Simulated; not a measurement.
# Timings for C14H6F24: PBE, RPA@PBE and more

C14H6F24 (SMILES CC(F)(F)C(F)(F)C(F)(F)C(F)(F)C(F)(F)C(F)(F)C(F)(F)C(F)(F)C(F)(F)C(F)(F)C(F)(F)C(C)(F)F) has 44 atoms, and is taken here as neutral and with spin multiplicity 1. A run at the RPA@PBE/def2-SVP level (562 basis functions) finished in 10 s, on one NVIDIA H100 GPU and 2 threads of an AMD EPYC 7R13 (Zen 3), building on an earlier run.

Neighbour distances: C–F 1.35 to 1.37 Å, C–C 1.51 to 1.58 Å, C–H 1.10 to 1.11 Å. Single points, computed with an electronic-structure code. Settings: no search from other starts. Hardware for each run: one NVIDIA H100 GPU and 2 threads of an AMD EPYC 7R13 (Zen 3).

| Method | Basis | Energy (hartree) | Correlation energy (hartree) | HOMO–LUMO gap (eV) | Dipole (D) | Wall time | Notes |
| --- | --- | --- | --- | --- | --- | --- | --- |
| PBE-D4 | def2-SVP (562 functions) | −2928.26731 | – | 6.91 | 1.49 | 5.5 s | density fitting; started from an earlier run; also forces |
| r²SCAN-D4 | def2-SVP (562 functions) | −2929.81821 | – | 7.53 | 1.62 | 7.0 s | density fitting; started from an earlier run; also forces |
| HF | 6-31G (354 functions) | −2919.13715 | – | 18.35 | – | 4.6 s |  |
| B3LYP-D4 | 6-31G (354 functions) | −2932.57591 | – | 9.14 | – | 4.5 s |  |
| PBE0-D4 | def2-SVP (562 functions) | −2928.26249 | – | 9.80 | – | 4.6 s | density fitting; started from an earlier run |
| MP2 | def2-SVP (562 functions) | −2924.02048 | −6.25254 | – | – | 8.0 s | 38 frozen orbitals; started from an earlier run |
| RPA@PBE | def2-SVP (562 functions) | −2926.58964 | −9.20279 | – | – | 10 s | 38 frozen orbitals; started from an earlier run |

No ratio to PBE-D4/def2-SVP is drawn for the higher levels, because of different settings or a start from an earlier run.

The RPA@PBE/def2-SVP run was launched with `dft run in.yaml --threads 2 --pin off --events-out ev --progress --plain --max-ram 32768MiB --backend cuda --devices 0, --max-vram 18GiB`.

Each time is the wall time of a single run on a host shared with other jobs, which makes it rough. Other jobs may have used the GPU too. The program was a development build of December 2026, and later builds may differ in speed. The results hold for the settings shown, and need not be converged.
